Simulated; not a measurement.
# What PBE and B2PLYP cost for Sn3F5

Sn3F5 has 8 atoms, and is taken here with a charge of −1 and with spin multiplicity 1. A run at the B2PLYP/def2-TZVP level (305 basis functions) finished in 13 s, on 4 threads of an Intel Xeon Platinum 8375C (Ice Lake), building on an earlier run.

Neighbour distances: Sn–Sn 3.14 to 3.42 Å, Sn–F 2.13 to 2.24 Å. Single points, computed with an electronic-structure code. Settings: def2-TZVP (305 functions); no search from other starts; core potential. Each run used 4 threads of an Intel Xeon Platinum 8375C (Ice Lake).
- PBE-D4 (started from an earlier run): 3.3 s; energy −1142.24584 hartree, HOMO–LUMO gap 1.14 eV
- PBE0-D4: 6.5 s; energy −1142.23749 hartree, HOMO–LUMO gap 2.48 eV
- B2PLYP (17 frozen orbitals; started from an earlier run): 13 s; energy −1141.81201 hartree

No ratio to PBE-D4 is drawn for PBE0-D4 or B2PLYP, because of different settings or a start from an earlier run. The highest filled level lies above zero in at least one run, where the extra charge is then held only by the finite basis.

The B2PLYP run was launched with `dft run in.yaml --threads 4 --pin off --events-out ev --progress --plain --max-ram 6963MiB`.

Each time is the wall time of a single run on a host shared with other jobs, which makes it rough. The program was a development build of December 2026, and later builds may differ in speed. Results belong to these settings; their convergence is not shown here.
